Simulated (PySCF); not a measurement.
# What revPBE and PBE0 cost for C6H11N

C6H11N (SMILES C=NCC=CCC) has 18 atoms, and is taken here as neutral and with spin multiplicity 1. An NMR calculation at the PBE0/pcSseg-1 level (174 basis functions) needed 16 s in PySCF, on 1 thread of an Intel Xeon 6975P-C (Granite Rapids). Every run below took under a minute.

Neighbour distances: C–N 1.25 to 1.44 Å, C–C 1.32 to 1.53 Å, C–H 1.08 to 1.10 Å. NMR calculations with field gradients, run with PySCF 2.14.0 (with in-house routines). Settings: pcSseg-1 (174 functions); density fitting. Each one ran with 1 thread of an Intel Xeon 6975P-C (Granite Rapids).
- revPBE (also a triplet excitation and fields on a grid): 31 s; mean C shielding 94.8 ppm, mean H shielding 27.83 ppm, HOMO–LUMO gap 4.38 eV
- PBE0: 16 s; mean C shielding 97.6 ppm, mean H shielding 27.82 ppm, HOMO–LUMO gap 6.93 eV

No cost ratio is given, since the runs differ in settings.

Times are wall-clock times, each measured once on a host shared with other jobs, which makes it rough. Results belong to these settings; their convergence is not shown here.
